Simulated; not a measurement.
# Timings for BeI2: PBE, PBE0 and more

BeI2 has 3 atoms, and is taken here with a charge of −1 and with spin multiplicity 2. A run at the PBE0-D4/def2-TZVPD level (140 basis functions) finished in 32 s, on 4 threads of an Arm Neoverse V2.

Neighbour distances: Be–I 2.17 Å. Single points, run with an electronic-structure code. Settings: def2-TZVPD (140 functions); unrestricted; core potential. Each run used 4 threads of an Arm Neoverse V2.
- PBE-D4 (no search from other starts; started from an earlier run): 4.9 s; energy −610.22033 hartree
- r²SCAN-D4 (no search from other starts; started from an earlier run): 9.0 s; energy −610.49475 hartree
- PBE0-D4: 32 s; energy −610.27487 hartree

No ratio to PBE-D4 is drawn for r²SCAN-D4 or PBE0-D4, because of different settings or a start from an earlier run. The highest filled level lies above zero in at least one run, where the extra charge is then held only by the finite basis.

The PBE0-D4 run was launched with `dft run in.yaml --threads 4 --pin off --events-out ev --progress --plain --max-ram 3916MiB`.

Times are wall-clock times, each measured once on a shared host, where other jobs can slow it. The times of the program are those of a development build of December 2026. Unless noted, its times include a search for a lower state from other starts. Results belong to these settings; their convergence is not shown here.
